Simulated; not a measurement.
# How long does HSE06 take for CdIn2Se4?

The system is a crystal of composition CdIn2Se4. A run at the HSE06 level (7 atoms, 4×4×4 k mesh) needed 5.5 min, on 4 threads of an Arm Neoverse V1. Every run below took under ten minutes.

Cell: 7 atoms, space group I-4, edges of 7.185 Å, angles of 131.2°, 131.2° and 71.6°, 29.40 Å³ per atom. Single points with forces, stress and bands on a path, run with an electronic-structure code. Settings: no spin polarisation.

| Method | Basis | k mesh | Gap (eV) | Pressure (GPa) | Largest force (eV/Å) | Wall time | Hardware |
| --- | --- | --- | --- | --- | --- | --- | --- |
| PBE | PAW, 420 eV | 6×6×6 | 1.03 | 1.7 | 0.207 | 27 s | 4 threads, Arm Neoverse V1 |
| r²SCAN | PAW, 500 eV | 6×6×6 | 1.46 | 0.0 | 0.001 | 31 s | 4 threads, Arm Neoverse V1 |
| HSE06 | PAW, 420 eV | 4×4×4 | 1.87 | 0.0 | 0.072 | 5.5 min | 4 threads, Arm Neoverse V1 |
| PBE0 | PAW, 420 eV | 4×4×4 | 2.48 | −0.1 | 0.082 | 5.2 min | 4 threads, Arm Neoverse V1 |
| PBE0 | PAW, 420 eV | 4×4×4 | 2.48 | −0.1 | 0.082 | 2.5 min | 1 × NVIDIA H100 + 2 threads, AMD EPYC 7R13 (Zen 3) |

No ratio to PBE is drawn for the higher levels, since the runs differ in hardware or settings.

Starting cell: 7 atoms, space group I-4, edges of 7.267 Å, angles of 131.2°, 131.2° and 71.5°, 30.37 Å³ per atom. Relaxations of cell and atoms, computed with an electronic-structure code. Settings: a 6×6×6 k mesh; no spin polarisation.

| Method | Basis | Relaxed volume (Å³/atom) | Gap (eV) | Wall time | Hardware |
| --- | --- | --- | --- | --- | --- |
| PBEsol | PAW, 420 eV | 28.19 | 0.87 | 81 s | 2 threads, AMD EPYC 7R13 (Zen 3) |
| r²SCAN | PAW, 500 eV | 29.40 | 1.46 | 2.1 min | 4 threads, Arm Neoverse V1 |

No ratio is drawn from the two times, since the runs differ in hardware and settings.

The HSE06 run was launched with `dft run input.yaml --threads 4 --pin off --max-ram 5529MiB --backend cpu --events-out ev --progress --plain --runs-dir out`.

Each time is the wall time of a single run on a host shared with other jobs, which makes it rough. Other jobs may have used the GPU too. The times of the program are those of a development build of December 2026. Gaps are read on the k mesh, which can miss the band edges. The results hold for the settings shown, and need not be converged.
